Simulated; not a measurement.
# The cost of calculations on Cs6Ca8CuF24

The system is a supercell of composition Cs6Ca8CuF24 with a charge of −1 per cell. A run at the HSE06 level (39 atoms, 1×1×1 shifted k mesh) took 58 s, on 8 threads of an Intel Xeon 6975P-C (Granite Rapids). Every run below took under a minute.

Cell: 39 atoms, edges of 8.989 Å, angles of 90°, 18.62 Å³ per atom. Single points with forces, populations and analysis of states, computed with an electronic-structure code. Settings: a 1×1×1 shifted k mesh; no spin polarisation; symmetry off. Each run used 8 threads of an Intel Xeon 6975P-C (Granite Rapids).

| Method | Basis | Gap (eV) | Largest force (eV/Å) | Wall time |
| --- | --- | --- | --- | --- |
| r²SCAN | PAW, 500 eV | 3.58 | 0.168 | 11 s |
| HSE06 | PAW, 420 eV | 5.31 | 0.300 | 58 s |

No cost ratio is given, since the runs differ in settings.

The HSE06 run was launched with `dft run in.yaml --threads 8 --pin off --max-ram 13300MiB --runs-dir r --events-out ev --progress --plain`.

Times are wall-clock times, each measured once on a shared host, where other jobs can slow it. The program was a development build of December 2026, and later builds may differ in speed. Gaps lie between the cell's highest filled and lowest empty level on the k mesh. The 1×1×1 mesh is coarse, and a denser one would cost more. The results hold for the settings shown, and need not be converged.
